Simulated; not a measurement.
# The cost of calculations on CH6FSi2

CH6FSi2 (SMILES F[SiH]C[SiH3]) has 10 atoms, and is taken here as neutral and with spin multiplicity 2. A run at the r²SCAN-D4/def2-SVP level (94 basis functions) finished in 2.9 s, on 2 threads of an Arm Neoverse V1. Every run below took under ten seconds.

Neighbour distances: Si–F 1.63 Å, Si–C 1.89 to 1.91 Å, Si–H 1.46 to 1.47 Å, C–H 1.09 Å. Single points, computed with an electronic-structure code. Settings: unrestricted. Each run used 2 threads of an Arm Neoverse V1.
- r²SCAN-D4 (def2-SVP, 94 functions; no search from other starts): 2.9 s; energy −720.13531 hartree
- HF (STO-3G, 34 functions): 0.16 s; energy −710.12681 hartree

No cost ratio is given, since the runs differ in settings.

The r²SCAN-D4/def2-SVP run was launched with `dft run input.yaml --threads 2 --pin off --max-ram 4350MiB --events-out events.jsonl --progress --plain --runs-dir runs`.

Times are wall-clock times, each measured once on a host shared with other jobs, which makes it rough. The times of the program are those of a development build of December 2026. Unless noted, its times include a search for a lower state from other starts. Results belong to these settings; their convergence is not shown here.
